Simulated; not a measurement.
# The cost of calculations on NSO2F

NSO2F has 5 atoms, and is taken here with a charge of +1 and with spin multiplicity 2. A run at the r²SCAN-D4/def2-SVP level (74 basis functions) finished in 4.5 s, on 1 thread of an Arm Neoverse V1. Every run below took under ten seconds.

Neighbour distances: S–F 1.57 Å, N–O 1.14 to 1.17 Å. No bond of normal length joins SF and NO2, which come within 2.14 Å. Single points, run with an electronic-structure code. Settings: unrestricted. Hardware for each run: 1 thread of an Arm Neoverse V1.

| Method | Basis | Energy (hartree) | Wall time | Notes |
| --- | --- | --- | --- | --- |
| r²SCAN-D4 | def2-SVP (74 functions) | −702.16978 | 4.5 s | no search from other starts |
| HF | STO-3G (29 functions) | −692.17166 | 3.0 s |  |

No ratio is drawn from the two times, since the runs differ in settings. ⟨S²⟩ of the unrestricted determinant reaches 1.82, against 0.75 for a pure spin state.

The r²SCAN-D4/def2-SVP run was launched with `dft run input.yaml --threads 1 --pin off --max-ram 2610MiB --events-out events.jsonl --progress --plain --runs-dir runs`.

Each time is the wall time of a single run on a host shared with other jobs, which makes it rough. The program was a development build of December 2026, and later builds may differ in speed. Unless noted, its times include a search for a lower state from other starts. Results belong to these settings; their convergence is not shown here.
